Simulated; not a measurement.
# Timings for KCHO2: PBE, r²SCAN and more

The system is a crystal of composition KCHO2. A run at the r²SCAN level (10 atoms, 6×6×4 k mesh) took 1.8 min, on 2 threads of an Arm Neoverse N1.

Cell: 10 atoms, space group Cmcm, edges of 4.569, 4.569 and 7.052 Å, angles of 90°, 90° and 99.1°, 14.54 Å³ per atom. Single points with forces and stress, run with an electronic-structure code. Settings: no spin polarisation.
- LDA (plane waves to 420 eV with PAW; 4×4×4 mesh): 3.9 s on 4 threads of an Intel Xeon at 2.5 GHz (Skylake/Cascade Lake); gap 4.13 eV, pressure −4.8 GPa, largest force 1.147 eV/Å
- PBE (plane waves to 420 eV with PAW; 4×4×4 mesh): 4.0 s on 4 threads of an Intel Xeon at 2.5 GHz (Skylake/Cascade Lake); gap 4.34 eV, pressure −0.4 GPa, largest force 0.398 eV/Å
- r²SCAN (plane waves to 500 eV with PAW; 6×6×4 mesh; also Bader charges and fields on a grid): 1.8 min on 2 threads of an Arm Neoverse N1; gap 4.77 eV, pressure −3.0 GPa, largest force 0.941 eV/Å

No ratio to PBE is drawn for r²SCAN, since the runs differ in hardware and settings.

The r²SCAN run was launched with `dft run input.yaml --threads 2 --pin off --max-ram 4096MiB --backend cpu --events-out ev --progress --plain --runs-dir out`.

Times are wall-clock times, each measured once on a host shared with other jobs, which makes it rough. The times of the program are those of a development build of December 2026. Gaps are read on the k mesh, which can miss the band edges. The results hold for the settings shown, and need not be converged.
